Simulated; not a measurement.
# CHSi3 at 2 levels of theory: results, times and hardware

CHSi3 (SMILES [Si-]#[Si]C#[SiH]) has 5 atoms, and is taken here with a charge of −1 and with spin multiplicity 1. A run at the r²SCAN-D4/def2-SVPD level (100 basis functions) finished in 1.9 s, on 1 thread of an Intel Xeon Platinum 8488C (Sapphire Rapids).

Neighbour distances: Si–Si 2.14 Å, Si–C 1.75 to 1.77 Å, Si–H 1.63 Å. Single points, run with an electronic-structure code. Hardware for each run: 1 thread of an Intel Xeon Platinum 8488C (Sapphire Rapids).
- r²SCAN-D4 (def2-SVPD, 100 functions; no search from other starts): 1.9 s; energy −906.66063 hartree, HOMO–LUMO gap 0.43 eV
- HF (STO-3G, 33 functions): 0.28 s; energy −894.26842 hartree

No ratio is drawn from the two times, since the runs differ in settings.

The r²SCAN-D4/def2-SVPD run was launched with `dft run input.yaml --threads 1 --pin off --max-ram 2610MiB --events-out events.jsonl --progress --plain --runs-dir runs`.

Each time is the wall time of a single run on a shared host, where other jobs can slow it. The program was a development build of December 2026, and later builds may differ in speed. Unless noted, its times include a search for a lower state from other starts. The results hold for the settings shown, and need not be converged.
